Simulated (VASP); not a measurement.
# How long does PBE0 take for Ti7AlO15?

The system is a supercell of composition Ti7AlO15. A run at the PBE0 level (23 atoms, 1×1×1 k mesh) finished in 2.1 min in VASP, on one NVIDIA H100 GPU and 1 MPI rank on an AMD EPYC 7R13 (Zen 3).

Cell: 23 atoms, edges of 6.567, 6.567 and 5.927 Å, angles of 90°, 11.11 Å³ per atom. Single points with forces, stress and populations, computed with VASP 6.6.1. Settings: plane waves to 520 eV with PAW (Al, O, Ti_sv); a 1×1×1 k mesh; spin-polarised; total moment held.

| Method | Pressure (GPa) | Largest force (eV/Å) | Net moment (μB) | Wall time | Hardware | Notes |
| --- | --- | --- | --- | --- | --- | --- |
| PBE | 10.0 | 0.135 | 1.00 | 2.1 min | 1 MPI rank, Intel Xeon (Emerald Rapids) |  |
| PBE0 | 2.2 | 0.318 | 1.00 | 2.1 min | 1 × NVIDIA H100 + 1 MPI rank, AMD EPYC 7R13 (Zen 3) | PRECFOCK = Fast |

No ratio is drawn from the two times, since the runs differ in hardware and settings. The time of PBE0 includes a first step with PBE, which took 42 s. A busy host probably lengthened the run of PBE0.

Each step of the PBE0 run was launched with `mpirun -np 1 vasp_gam > vasp.out`.

Each time is the wall time of a single run on a host shared with other jobs, which makes it rough. Other jobs may have used the GPU too. The 1×1×1 mesh is coarse, and a denser one would cost more. Results belong to these settings; their convergence is not shown here.
